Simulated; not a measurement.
BaO: results and run times by method

The system is a slab of composition BaO. A run at the HSE06 level (2 atoms, 6×6×1 k mesh) needed 21 s, on one NVIDIA H100 GPU and 2 threads of an AMD EPYC 7R13 (Zen 3). Every run below took under a minute.

Cell: 2 atoms, edges of 4.281, 4.281 and 24.600 Å, angles of 90°, 90° and 120°. Single points with forces, stress and bands on a path, computed with an electronic-structure code. Settings: no spin polarisation.

Method  Basis        k mesh   Gap (eV)  Wall time  Hardware                                            Notes
PBE     PAW, 420 eV  12×12×1  1.16      6.7 s      2 threads, AMD EPYC 7R13 (Zen 3)
r²SCAN  PAW, 500 eV  12×12×1  1.65      12 s       2 threads, AMD EPYC 7R13 (Zen 3)                    also fields on a grid
HSE06   PAW, 420 eV  6×6×1    2.23      21 s       1 × NVIDIA H100 + 2 threads, AMD EPYC 7R13 (Zen 3)
PBE0    PAW, 420 eV  6×6×1    2.92      25 s       1 × NVIDIA H100 + 2 threads, AMD EPYC 7R13 (Zen 3)

No ratio to PBE is drawn for r²SCAN, HSE06 or PBE0, since the runs differ in hardware or settings.

Another structure of this composition, at the start: 2 atoms, edges of 4.288, 4.288 and 24.600 Å, angles of 90°, 90° and 120°. Relaxations of the atoms and part of the cell, computed with an electronic-structure code. Settings: a 6×6×1 k mesh; no spin polarisation. Each one ran with one NVIDIA H100 GPU and 2 threads of an AMD EPYC 7R13 (Zen 3).

Method  Basis        Gap (eV)  Wall time
LDA     PAW, 420 eV  1.13      5.5 s
r²SCAN  PAW, 500 eV  1.65      4.5 s

No ratio is drawn from the two times, since the runs differ in settings.

Starting cell: 2 atoms, edges of 4.281, 4.281 and 24.600 Å, angles of 90°, 90° and 120°. Relaxation of the atoms and part of the cell, computed with an electronic-structure code. Further output: fields on a grid. Settings: plane waves to 420 eV with PAW; a 6×6×1 k mesh; no spin polarisation. HSE06 took 41 s on one NVIDIA H100 GPU and 2 threads of an AMD EPYC 7R13 (Zen 3). Result: gap 2.19 eV.

The r²SCAN (single point) run was launched with:
    dft run input.yaml --threads 2 --pin off --max-ram 20275MiB --backend cpu --events-out ev --progress --plain --runs-dir out

Times are wall-clock times, each measured once on a host shared with other jobs, which makes it rough. Other jobs may have used the GPU too. The times of the program are those of a development build of December 2026. Gaps lie between the cell's highest filled and lowest empty level on the k mesh. Results belong to these settings; their convergence is not shown here.
